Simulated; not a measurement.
How long does CCSD(T) take for Au2H?

Au2H has 3 atoms, and is taken here with a charge of +1 and with spin multiplicity 1. A run at the CCSD(T)/def2-TZVPP level (126 basis functions) took 11 s, on 4 threads of an Arm Neoverse V1, building on an earlier run.

Neighbour distances: Au–Au 2.60 Å, Au–H 1.57 Å. Single points, run with an electronic-structure code. Settings: core potential. Each run used 4 threads of an Arm Neoverse V1.

Method     Basis                       Energy (hartree)  Correlation energy (hartree)  HOMO–LUMO gap (eV)  Wall time  Notes
PBE-D4     def2-TZVP (86 functions)    −271.82198        –                             1.23                0.75 s     no search from other starts; started from an earlier run
r²SCAN-D4  def2-TZVP (86 functions)    −271.84951        –                             1.45                1.6 s      no search from other starts; started from an earlier run
PBE0-D4    def2-TZVP (86 functions)    −271.72190        –                             2.88                0.80 s
CCSD(T)    def2-TZVPP (126 functions)  −271.03778        −1.18524                      –                   11 s       no frozen orbitals; no search from other starts; started from an earlier run

No ratio to PBE-D4/def2-TZVP is drawn for r²SCAN-D4/def2-TZVP, PBE0-D4/def2-TZVP or CCSD(T)/def2-TZVPP, because of different settings or a start from an earlier run.

The CCSD(T)/def2-TZVPP run was launched with:
    dft run in.yaml --threads 4 --pin off --events-out ev --progress --plain --max-ram 3916MiB

Times are wall-clock times, each measured once on a host shared with other jobs, which makes it rough. The program was a development build of December 2026, and later builds may differ in speed. Unless noted, its times include a search for a lower state from other starts. The results hold for the settings shown, and need not be converged.
